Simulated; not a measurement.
SeF at 12 levels of theory: results, times and hardware

SeF has 2 atoms, and is taken here with a charge of −1 and with spin multiplicity 1. A run at the CCSDT(Q)/aug-cc-pVDZ level (59 basis functions) took 32 s, on 1 thread of an Arm Neoverse N1.

Neighbour distances: Se–F 1.84 Å. Single points, computed with an electronic-structure code. Settings: aug-cc-pVDZ (59 functions). Each run used 1 thread of an Arm Neoverse N1.

Method    Energy (hartree)  Correlation energy (hartree)  HOMO–LUMO gap (eV)  Wall time  Notes
BLYP      −2501.45515       –                             –                   1.2 s
PBE       −2500.96702       –                             1.93                1.1 s
r²SCAN    −2501.36020       –                             –                   3.0 s
HF        −2499.28199       –                             –                   3.0 s      unrestricted
B3LYP     −2501.45731       –                             –                   1.9 s
PBE0      −2501.03691       –                             3.90                1.8 s
ωB97M-V   −2501.26414       –                             7.40                6.5 s
B2PLYP    −2500.92972       –                             –                   2.7 s      15 frozen orbitals
RPA@PBE   −2499.76902       −0.51592                      –                   2.4 s      15 frozen orbitals
CCSD(T)   −2499.64013       −0.35814                      –                   3.2 s      15 frozen orbitals
BCCD(T)   −2499.64035       −0.35836                      –                   3.6 s      15 frozen orbitals
CCSDT(Q)  −2499.64165       −0.35966                      –                   32 s       15 frozen orbitals

On like hardware and at like settings, RPA@PBE took about 2.1 times as long as PBE, CCSD(T) about 2.9 times and CCSDT(Q) about 29 times. The highest filled level lies above zero in at least one run, where the extra charge is then held only by the finite basis. CCSDT(Q) lies 1.52 millihartree below CCSD(T).

The CCSDT(Q) run was launched with:
    dft run in.yaml --threads 1 --pin off --events-out ev --progress --plain --max-ram 2393MiB

Times are wall-clock times, each measured once on a host shared with other jobs, which makes it rough. The times of the program are those of a development build of December 2026. Unless noted, its times include a search for a lower state from other starts. The results hold for the settings shown, and need not be converged.
